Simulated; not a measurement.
# C8H18F2Ge at 11 levels of theory: results, times and hardware

C8H18F2Ge (SMILES C[C](C)(C)[Ge]([F])([F])[C](C)(C)C) has 29 atoms, and is taken here as neutral and with spin multiplicity 1. A run at the CCSD(T)/def2-TZVPP level (610 basis functions) took 99 s, on one NVIDIA H100 GPU and 11 threads of an AMD EPYC 7R13 (Zen 3). Every run below took under five minutes.

Neighbour distances: Ge–F 1.75 Å, Ge–C 1.97 Å, C–C 1.53 Å, C–H 1.09 to 1.10 Å. Single points, run with an electronic-structure code. Hardware for each run: one NVIDIA H100 GPU and 11 threads of an AMD EPYC 7R13 (Zen 3).

| Method | Basis | Energy (hartree) | Correlation energy (hartree) | HOMO–LUMO gap (eV) | Dipole (D) | Wall time | Notes |
| --- | --- | --- | --- | --- | --- | --- | --- |
| BLYP-D4 | def2-TZVPP (610 functions) | −2592.59415 | – | 5.95 | – | 3.4 s |  |
| revPBE-D4 | def2-TZVPP (610 functions) | −2592.43976 | – | 6.09 | – | 3.7 s |  |
| B97M-V | def2-TZVPP (610 functions) | −2592.25824 | – | 6.41 | – | 5.0 s |  |
| r²SCAN-D4 | def2-TZVPP (610 functions) | −2592.42276 | – | 6.62 | 3.17 | 4.9 s | also forces |
| HSE06-D4 | def2-TZVPP (610 functions) | −2591.84973 | – | 7.30 | – | 3.7 s |  |
| PBE0-D4 | def2-TZVPP (610 functions) | −2591.87927 | – | 8.06 | – | 3.7 s |  |
| r²SCAN0-D4 | def2-TZVPP (610 functions) | −2592.35526 | – | 8.48 | – | 3.2 s |  |
| B2PLYP | def2-TZVPP (610 functions) | −2591.92104 | – | – | – | 6.0 s | 19 frozen orbitals |
| MP2 | def2-QZVPP (1199 functions) | −2590.61981 | −2.57700 | – | – | 11 s | 19 frozen orbitals |
| RPA@PBE | def2-TZVPP (610 functions) | −2591.34874 | −3.50514 | – | – | 6.5 s | 19 frozen orbitals |
| CCSD(T) | def2-TZVPP (610 functions) | −2590.31967 | −2.34217 | – | – | 99 s | 19 frozen orbitals |

No ratio to BLYP-D4/def2-TZVPP is drawn for the higher levels, because of different settings or a GPU on a shared host.

The CCSD(T)/def2-TZVPP run was launched with `dft run in.yaml --threads 11 --pin off --events-out ev --progress --plain --max-ram 174080MiB --backend cuda --devices 0, --max-vram 75GiB`.

Each time is the wall time of a single run on a host shared with other jobs, which makes it rough. The program was a development build of December 2026, and later builds may differ in speed. Unless noted, its times include a search for a lower state from other starts. The results hold for the settings shown, and need not be converged.
